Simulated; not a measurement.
# Timings for Ca31F65: PBEsol and HSE06

The system is a supercell of composition Ca31F65 with a charge of +3 per cell. A run at the HSE06 level (96 atoms, 1×1×1 shifted k mesh) took 3.7 min, on one NVIDIA GB300 GPU and 8 threads of an Arm Neoverse V2. Every run below took under five minutes.

Cell: 96 atoms, edges of 10.843 Å, angles of 90°, 13.28 Å³ per atom. Single point with forces, populations and analysis of states, run with an electronic-structure code. Settings: plane waves to 420 eV with PAW; a 1×1×1 shifted k mesh; no spin polarisation; symmetry off. HSE06 took 3.7 min on one NVIDIA GB300 GPU and 8 threads of an Arm Neoverse V2. Result: gap 0.20 eV, largest force 0.301 eV/Å.

At one k point in this cell, the results of HSE06 may be off.

Starting cell: 96 atoms, edges of 10.843 Å, angles of 90°, 13.28 Å³ per atom. Its atoms' positions may differ from those above. Relaxation of the atoms, run with an electronic-structure code. Further output: populations. Settings: plane waves to 420 eV with PAW; a 1×1×1 shifted k mesh; no spin polarisation; symmetry off. PBEsol took 11 s on one NVIDIA GB300 GPU and 8 threads of an Arm Neoverse V2. Result: gap 0.02 eV.

The HSE06 run was launched with `dft run in.yaml --threads 8 --pin off --max-ram 118750MiB --runs-dir r --events-out ev --progress --plain --backend cuda --devices 0,`.

Times are wall-clock times, each measured once on a shared host, where other jobs can slow it. Other jobs may have used the GPU too. The times of the program are those of a development build of December 2026. Gaps lie between the cell's highest filled and lowest empty level on the k mesh. The results hold for the settings shown, and need not be converged.
